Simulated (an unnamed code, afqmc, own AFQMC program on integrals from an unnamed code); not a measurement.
The cost of calculations on C2H8ClN2Y

C2H8ClN2Y has 14 atoms, and is taken here as neutral and with spin multiplicity 1. A run at the CCSD(T)/def2-TZVPP level (334 basis functions) took 12 s in the unnamed code, on one NVIDIA H100 GPU and 1 thread of an AMD EPYC 7R13 (Zen 3).

Neighbour distances include: Y–Cl 2.50 Å, Y–N 2.13 Å, Y–C 3.15 to 3.18 Å, C–N 1.44 Å. Single points, computed with the unnamed code. Settings: core potential. Each one ran with one NVIDIA H100 GPU and 1 thread of an AMD EPYC 7R13 (Zen 3).

Method   Basis                       Energy (hartree)  Correlation energy (hartree)  Wall time  Notes
PBE      def2-TZVP (249 functions)   −688.85980        –                             3.5 s      unrestricted
r²SCAN   def2-TZVP (249 functions)   −689.16632        –                             4.3 s      unrestricted
HF       def2-SVP (145 functions)    −686.54466        –                             2.5 s      unrestricted
B3LYP    def2-TZVP (249 functions)   −689.33023        –                             3.6 s      unrestricted
PBE0     def2-TZVP (249 functions)   −688.90155        –                             4.7 s      unrestricted
ωB97M-V  def2-TZVP (249 functions)   −689.10021        –                             8.5 s      unrestricted
B2PLYP   def2-TZVP (249 functions)   −688.85088        –                             5.5 s      13 frozen orbitals; unrestricted
MP2      def2-QZVPP (619 functions)  −688.07089        −1.12164                      6.5 s      13 frozen orbitals
CCSD(T)  def2-TZVPP (334 functions)  −688.06494        −1.14082                      12 s       13 frozen orbitals

No ratio to PBE/def2-TZVP is drawn for the higher levels, because of different settings or searches for a lower state.

The geometry is the same as above. Single point, computed with afqmc (an in-house AFQMC program). Settings: def2-SVP (145 functions); 36 correlated electrons; integrals made beforehand. AFQMC/CISD (phaseless, with the CISD trial state; statistical error 0.58 millihartree) result: energy −687.45694 hartree.

The CCSD(T)/def2-TZVPP run was launched with:
    dft run in.yaml --threads 1 --pin off --events-out ev --progress --plain --max-ram 16896MiB --backend cuda --devices 0, --max-vram 18GiB

Times are wall-clock times, each measured once on a shared host, where other jobs can slow it. Other jobs may have used the GPU too. The unnamed code was a development build of December 2026, and later builds may differ in speed. Unless noted, its times include a search for a lower state from other starts. Results belong to these settings; their convergence is not shown here.
